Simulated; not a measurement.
# What r²SCAN and CCSD(T) cost for C2H8B

C2H8B (SMILES [BH3-]CC) has 11 atoms, and is taken here with a charge of −1 and with spin multiplicity 1. A run at the CCSD(T)/def2-SVPD level (124 basis functions) needed 7.5 s, on 2 threads of an Arm Neoverse V2. Every run below took under ten seconds.

Neighbour distances: C–C 1.54 Å, B–C 1.65 Å, C–H 1.10 to 1.11 Å, B–H 1.25 Å. Single points, computed with an electronic-structure code. Each run used 2 threads of an Arm Neoverse V2.
- PBE0 (def2-TZVPD, 183 functions; also forces): 2.5 s; energy −105.78082 hartree, HOMO–LUMO gap 5.80 eV
- MP2 (def2-TZVPPD, 247 functions; 3 frozen orbitals): 2.9 s; energy −105.60907 hartree, correlation energy −0.51769 hartree
- CCSD(T) (def2-SVPD, 124 functions; 3 frozen orbitals): 7.5 s; energy −105.49220 hartree, correlation energy −0.51052 hartree

No ratio to PBE0/def2-TZVPD is drawn for MP2/def2-TZVPPD or CCSD(T)/def2-SVPD, since the runs differ in settings.

Another geometry was used too. Neighbour distances: C–C 1.52 Å, B–C 1.65 Å, C–H 1.09 to 1.10 Å, B–H 1.23 Å. Single point, computed with an electronic-structure code. Settings: def2-SVPD (124 functions); no search from other starts. r²SCAN-D4 took 1.7 s on 2 threads of an Arm Neoverse V2. Result: energy −105.73761 hartree.

The CCSD(T)/def2-SVPD run was launched with `dft run input.yaml --threads 2 --pin off --max-ram 4350MiB --events-out events.jsonl --progress --plain --runs-dir runs`.

Times are wall-clock times, each measured once on a host shared with other jobs, which makes it rough. The program was a development build of December 2026, and later builds may differ in speed. Unless noted, its times include a search for a lower state from other starts. Results belong to these settings; their convergence is not shown here.
